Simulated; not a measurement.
# What PBE and CCSD(T) cost for LiSiH3O2

LiSiH3O2 has 7 atoms, and is taken here as neutral and with spin multiplicity 1. A run at the CCSD(T)/def2-TZVPP level (165 basis functions) took 26 s, on 2 threads of an Arm Neoverse V2. Every run below took under a minute.

Neighbour distances: Si–O 1.58 to 1.67 Å, Li–O 1.63 Å, Si–H 1.50 Å, O–H 0.96 Å. Single points, computed with an electronic-structure code. Settings: def2-TZVPP (165 functions). Hardware for each run: 2 threads of an Arm Neoverse V2.

| Method | Energy (hartree) | Correlation energy (hartree) | HOMO–LUMO gap (eV) | Wall time | Notes |
| --- | --- | --- | --- | --- | --- |
| PBE-D4 | −449.15101 | – | – | 1.4 s |  |
| r²SCAN-D4 | −449.38380 | – | – | 3.1 s |  |
| B3LYP-D4 | −449.52718 | – | – | 2.0 s |  |
| PBE0-D4 | −449.18347 | – | 5.58 | 1.9 s |  |
| ωB97M-V | −449.41444 | – | – | 6.5 s |  |
| CCSD(T) | −448.77245 | −0.68855 | – | 26 s | 7 frozen orbitals |

With matching settings and hardware, r²SCAN-D4 took about 2.2 times as long as PBE-D4, ωB97M-V about 4.7 times and CCSD(T) about 18 times.

The CCSD(T) run was launched with `dft run in.yaml --threads 2 --pin off --events-out ev --progress --plain --max-ram 4352MiB`.

Each time is the wall time of a single run on a shared host, where other jobs can slow it. The times of the program are those of a development build of December 2026. Unless noted, its times include a search for a lower state from other starts. The results hold for the settings shown, and need not be converged.
